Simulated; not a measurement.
# How long does r²SCAN take for CH2BO2?

CH2BO2 (SMILES [CH]OB[O-]) has 6 atoms, and is taken here with a charge of −1 and with spin multiplicity 1. A run at the r²SCAN-D4/def2-SVPD level (102 basis functions) finished in 3.3 s, on 1 thread of an Intel Xeon at 2.5 GHz (Skylake/Cascade Lake). Every run below took under ten seconds.

Neighbour distances: C–O 1.27 Å, B–O 1.25 to 1.53 Å, C–H 1.16 Å, B–H 1.23 Å. Single points, computed with an electronic-structure code. Each one ran with 1 thread of an Intel Xeon at 2.5 GHz (Skylake/Cascade Lake).

| Method | Basis | Energy (hartree) | Wall time | Notes |
| --- | --- | --- | --- | --- |
| r²SCAN-D4 | def2-SVPD (102 functions) | −214.35343 | 3.3 s | no search from other starts |
| HF | STO-3G (22 functions) | −210.45757 | 0.25 s |  |

No ratio is drawn from the two times, since the runs differ in settings.

The r²SCAN-D4/def2-SVPD run was launched with `dft run input.yaml --threads 1 --pin off --max-ram 2610MiB --events-out events.jsonl --progress --plain --runs-dir runs`.

Times are wall-clock times, each measured once on a host shared with other jobs, which makes it rough. The program was a development build of December 2026, and later builds may differ in speed. Unless noted, its times include a search for a lower state from other starts. The results hold for the settings shown, and need not be converged.
